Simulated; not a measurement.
# How long does CCSD(T) take for CH5ClINSi?

CH5ClINSi (SMILES NC[SiH](Cl)I) has 10 atoms, and is taken here as neutral and with spin multiplicity 1. A run at the CCSD(T)/def2-TZVPP level (266 basis functions) finished in 4.9 min, on 4 threads of an Arm Neoverse V2. Every run below took under ten minutes.

Neighbour distances include: Si–I 2.43 Å, Si–Cl 2.05 Å, Si–C 1.87 Å, C–N 1.45 Å. Single points, computed with an electronic-structure code. Settings: core potential. Hardware for each run: 4 threads of an Arm Neoverse V2.

| Method | Basis | Energy (hartree) | Correlation energy (hartree) | HOMO–LUMO gap (eV) | Dipole (D) | Wall time | Notes |
| --- | --- | --- | --- | --- | --- | --- | --- |
| BLYP-D4 | def2-TZVPP (266 functions) | −1143.33569 | – | 4.45 | – | 2.1 s |  |
| revPBE-D4 | def2-TZVPP (266 functions) | −1143.31460 | – | 4.49 | – | 2.1 s |  |
| B97M-V | def2-TZVPP (266 functions) | −1143.20570 | – | 5.19 | – | 10 s |  |
| r²SCAN-D4 | def2-TZVPP (266 functions) | −1143.43123 | – | 5.05 | 2.94 | 5.5 s | also forces |
| HSE06-D4 | def2-TZVPP (266 functions) | −1143.04089 | – | 5.95 | – | 4.1 s |  |
| PBE0-D4 | def2-TZVPP (266 functions) | −1143.06249 | – | 6.72 | – | 3.8 s |  |
| r²SCANh-D4 | def2-TZVPP (266 functions) | −1143.41462 | – | 5.88 | – | 6.5 s |  |
| PBE-QIDH | def2-TZVPP (266 functions) | −1142.72183 | – | – | – | 6.5 s | 16 frozen orbitals |
| MP2 | def2-QZVPP (486 functions) | −1141.92686 | −1.42122 | – | – | 22 s | 16 frozen orbitals |
| RPA@PBE | def2-TZVPP (266 functions) | −1142.18848 | −1.76828 | – | – | 6.5 s | 16 frozen orbitals |
| CCSD(T) | def2-TZVPP (266 functions) | −1141.72498 | −1.24694 | – | – | 4.9 min | 16 frozen orbitals |

On like hardware and at like settings, PBE-QIDH/def2-TZVPP took about 3.0 times as long as BLYP-D4/def2-TZVPP, RPA@PBE/def2-TZVPP about 3.0 times and CCSD(T)/def2-TZVPP about 140 times. No ratio to BLYP-D4/def2-TZVPP is drawn for r²SCAN-D4/def2-TZVPP or MP2/def2-QZVPP, since the runs differ in settings.

Times are wall-clock times, each measured once on a host shared with other jobs, which makes it rough. The times of the program are those of a development build of December 2026. Unless noted, its times include a search for a lower state from other starts. The results hold for the settings shown, and need not be converged.
